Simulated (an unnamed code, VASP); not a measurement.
CaPbCl6: PBEsol and r²SCAN

The system is a periodic cell of composition CaPbCl6. A relaxation of cell and atoms at the r²SCAN+rVV10 level (8 atoms, 4×6×4 k mesh) took 1.9 min in the unnamed code, on 4 threads of an Intel Xeon Platinum 8259CL (Cascade Lake).

Starting cell: 8 atoms, edges of 6.462, 6.459 and 7.038 Å, angles of 62.7°, 90° and 59.9°, 26.97 Å³ per atom. Relaxation of cell and atoms, run with the unnamed code. Settings: plane waves to 500 eV with PAW; a 4×6×4 k mesh; no spin polarisation. r²SCAN+rVV10 took 1.9 min on 4 threads of an Intel Xeon Platinum 8259CL (Cascade Lake). Result: relaxed volume 26.69 Å³/atom, gap 1.88 eV.

Starting cell: 8 atoms, space group P-1, edges of 6.631, 6.699 and 7.173 Å, angles of 63.6°, 89.8° and 61.8°, 30.33 Å³ per atom. Relaxation of cell and atoms, run with VASP 6.6.1. Settings: plane waves to 500 eV with PAW (Ca_sv, Cl, Pb_d); a 4×4×4 k mesh; no spin polarisation; PBEsol. Result: relaxed volume 26.90 Å³/atom, gap 1.52 eV.

The r²SCAN+rVV10 run was launched with:
    dft run input.yaml --threads 4 --pin off --max-ram 4608MiB --backend cpu --events-out ev --progress --plain --runs-dir out

Each time is the wall time of a single run on a host shared with other jobs, which makes it rough. The unnamed code was a development build of December 2026, and later builds may differ in speed. Gaps are read on the k mesh, which can miss the band edges. The results hold for the settings shown, and need not be converged.
